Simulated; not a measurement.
# How long does CCSD(T) take for CH7BGeOSi?

CH7BGeOSi (SMILES OB1C[SiH]1[GeH3]) has 12 atoms, and is taken here as neutral and with spin multiplicity 1. A run at the CCSD(T)/def2-TZVPP level (281 basis functions) took 9.8 min, on 4 threads of an Arm Neoverse N1.

Neighbour distances include: Ge–Si 2.36 Å, Si–C 1.93 Å, B–Si 1.96 Å, B–O 1.34 Å. Single points, run with an electronic-structure code. Each one ran with 4 threads of an Arm Neoverse N1.

| Method | Basis | Energy (hartree) | Correlation energy (hartree) | HOMO–LUMO gap (eV) | Dipole (D) | Wall time | Notes |
| --- | --- | --- | --- | --- | --- | --- | --- |
| PBE-D4 | def2-TZVPP (281 functions) | −2508.31638 | – | 3.26 | 1.10 | 5.5 s | also forces |
| r²SCAN-D4 | def2-TZVPP (281 functions) | −2508.84147 | – | 3.70 | 1.09 | 11 s | also forces |
| B3LYP-D4 | def2-TZVPP (281 functions) | −2509.04325 | – | 4.92 | 1.10 | 12 s | also forces |
| PBE0-D4 | def2-TZVPP (281 functions) | −2508.41135 | – | 5.27 | – | 7.5 s |  |
| ωB97X-V | def2-TZVPP (281 functions) | −2508.67222 | – | 9.69 | – | 19 s |  |
| B2PLYP | def2-TZVPP (281 functions) | −2508.34360 | – | – | – | 14 s | 17 frozen orbitals |
| MP2 | def2-QZVPP (540 functions) | −2507.10150 | −1.19628 | – | – | 59 s | 17 frozen orbitals |
| CCSD(T) | def2-TZVPP (281 functions) | −2506.81726 | −0.96922 | – | – | 9.8 min | 17 frozen orbitals |

At the same numerical settings on the same kind of machine, r²SCAN-D4/def2-TZVPP took about 2.0 times as long as PBE-D4/def2-TZVPP, and B3LYP-D4/def2-TZVPP about 2.2 times. No ratio to PBE-D4/def2-TZVPP is drawn for the other higher levels, since the runs differ in settings.

The CCSD(T)/def2-TZVPP run was launched with `dft run in.yaml --threads 4 --pin off --events-out ev --progress --plain --max-ram 10444MiB`.

Each time is the wall time of a single run on a host shared with other jobs, which makes it rough. The times of the program are those of a development build of December 2026. Unless noted, its times include a search for a lower state from other starts. Results belong to these settings; their convergence is not shown here.
